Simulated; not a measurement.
# Timings for GeSi5: PBE and r²SCAN

The system is a crystal of composition GeSi5. A run at the r²SCAN level (12 atoms, 12×12×2 k mesh) finished in 1.8 min, on 1 thread of an Intel Xeon at 2.5 GHz (Skylake/Cascade Lake).

Cell: 12 atoms, space group P-3m1, edges of 3.899, 3.899 and 19.092 Å, angles of 90°, 90° and 120°, 20.94 Å³ per atom. Single points with forces and stress, run with an electronic-structure code. Settings: no spin polarisation. Hardware for each run: 1 thread of an Intel Xeon at 2.5 GHz (Skylake/Cascade Lake).

| Method | Basis | k mesh | Gap (eV) | Pressure (GPa) | Largest force (eV/Å) | Wall time |
| --- | --- | --- | --- | --- | --- | --- |
| PBE | PAW, 420 eV | 6×6×1 | 0.62 | 0.0 | 0.010 | 12 s |
| r²SCAN | PAW, 500 eV | 12×12×2 | 0.73 | −1.7 | 0.096 | 1.8 min |

No ratio is drawn from the two times, since the runs differ in settings.

The r²SCAN run was launched with `dft run input.yaml --threads 1 --pin off --max-ram 2560MiB --backend cpu --events-out ev --progress --plain --runs-dir out`.

Times are wall-clock times, each measured once on a host shared with other jobs, which makes it rough. The program was a development build of December 2026, and later builds may differ in speed. Gaps are read on the k mesh, which can miss the band edges. The results hold for the settings shown, and need not be converged.
